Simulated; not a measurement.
# The cost of calculations on Na3TaO4

The system is a crystal of composition Na3TaO4. A run at the r²SCAN level (16 atoms, 4×4×6 k mesh) needed 43 s, on 1 thread of an Intel Xeon 6975P-C (Granite Rapids). Every run below took under a minute.

Cell: 16 atoms, space group P2/c, edges of 5.838, 6.641 and 5.497 Å, angles of 90°, 109.5° and 90°, 12.56 Å³ per atom. Single points, run with an electronic-structure code. Settings: a 4×4×6 k mesh; no spin polarisation. Each run used 1 thread of an Intel Xeon 6975P-C (Granite Rapids).

| Method | Basis | Gap (eV) | Pressure (GPa) | Largest force (eV/Å) | Wall time | Notes |
| --- | --- | --- | --- | --- | --- | --- |
| PBE | PAW, 420 eV | 4.67 | – | – | 26 s | started from an earlier run; also analysis of states |
| r²SCAN | PAW, 500 eV | 5.12 | −4.2 | 0.366 | 43 s | also forces and stress |

No cost ratio is given, since the runs differ in settings.

The r²SCAN run was launched with `dft run input.yaml --threads 1 --pin off --max-ram 2560MiB --backend cpu --events-out ev --progress --plain --runs-dir out`.

Each time is the wall time of a single run on a shared host, where other jobs can slow it. The program was a development build of December 2026, and later builds may differ in speed. Gaps are read on the k mesh, which can miss the band edges. Results belong to these settings; their convergence is not shown here.
